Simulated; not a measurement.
# What PBE and CCSD(T) cost for C2H5AlSi

C2H5AlSi has 9 atoms, and is taken here as neutral and with spin multiplicity 1. A run at the CCSD(T)/def2-TZVPP level (216 basis functions) took 44 s, on 2 threads of an Intel Xeon Platinum 8559C (Emerald Rapids). Every run below took under a minute.

Neighbour distances include: Al–Si 2.84 Å, Si–C 1.81 to 1.95 Å, Al–C 1.89 Å, C–C 1.31 Å. Single points, computed with an electronic-structure code. Settings: def2-TZVPP (216 functions). Hardware for each run: 2 threads of an Intel Xeon Platinum 8559C (Emerald Rapids).
- PBE-D4: 2.0 s; energy −610.71262 hartree
- r²SCAN-D4: 3.6 s; energy −611.00278 hartree
- B3LYP-D4: 3.0 s; energy −611.16212 hartree
- PBE0-D4: 2.9 s; energy −610.77098 hartree, HOMO–LUMO gap 5.92 eV
- ωB97M-V: 8.0 s; energy −611.02283 hartree
- CCSD(T) (12 frozen orbitals): 44 s; energy −610.04068 hartree, correlation energy −0.58442 hartree

With matching settings and hardware, r²SCAN-D4 took about 1.8 times as long as PBE-D4, ωB97M-V about 4.0 times and CCSD(T) about 22 times.

The CCSD(T) run was launched with `dft run in.yaml --threads 2 --pin off --events-out ev --progress --plain --max-ram 4352MiB`.

Each time is the wall time of a single run on a host shared with other jobs, which makes it rough. The times of the program are those of a development build of December 2026. Unless noted, its times include a search for a lower state from other starts. Results belong to these settings; their convergence is not shown here.
